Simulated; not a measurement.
# YScO3 at 3 levels of theory: results, times and hardware

The system is a crystal of composition YScO3. A relaxation of cell and atoms at the r²SCAN level (20 atoms, 4×4×4 k mesh) needed 69 s, on 8 threads of an Intel Xeon 6975P-C (Granite Rapids).

Starting cell: 20 atoms, space group Pnma, edges of 5.762, 7.996 and 5.468 Å, angles of 90°, 12.60 Å³ per atom. Relaxations of cell and atoms, run with an electronic-structure code. Further output: fields on a grid. Settings: a 4×4×4 k mesh; no spin polarisation.

| Method | Basis | Relaxed volume (Å³/atom) | Gap (eV) | Wall time | Hardware |
| --- | --- | --- | --- | --- | --- |
| PBE | PAW (an earlier set), 420 eV | 12.48 | 4.49 | 75 s | 8 threads, Intel Xeon Platinum 8488C (Sapphire Rapids) |
| PBEsol | PAW (an earlier set), 420 eV | 12.06 | 4.52 | 71 s | 8 threads, Intel Xeon Platinum 8488C (Sapphire Rapids) |
| r²SCAN | PAW (an earlier set), 500 eV | 12.26 | 5.07 | 69 s | 8 threads, Intel Xeon 6975P-C (Granite Rapids) |

No ratio to PBE is drawn for r²SCAN, since the runs differ in hardware and settings.

The r²SCAN run was launched with `dft run input.yaml --threads 8 --pin off --max-ram 22528MiB --backend cpu --events-out ev --progress --plain --runs-dir out`.

Times are wall-clock times, each measured once on a shared host, where other jobs can slow it. The program was a development build of December 2026, and later builds may differ in speed. Gaps are read on the k mesh, which can miss the band edges. The results hold for the settings shown, and need not be converged.
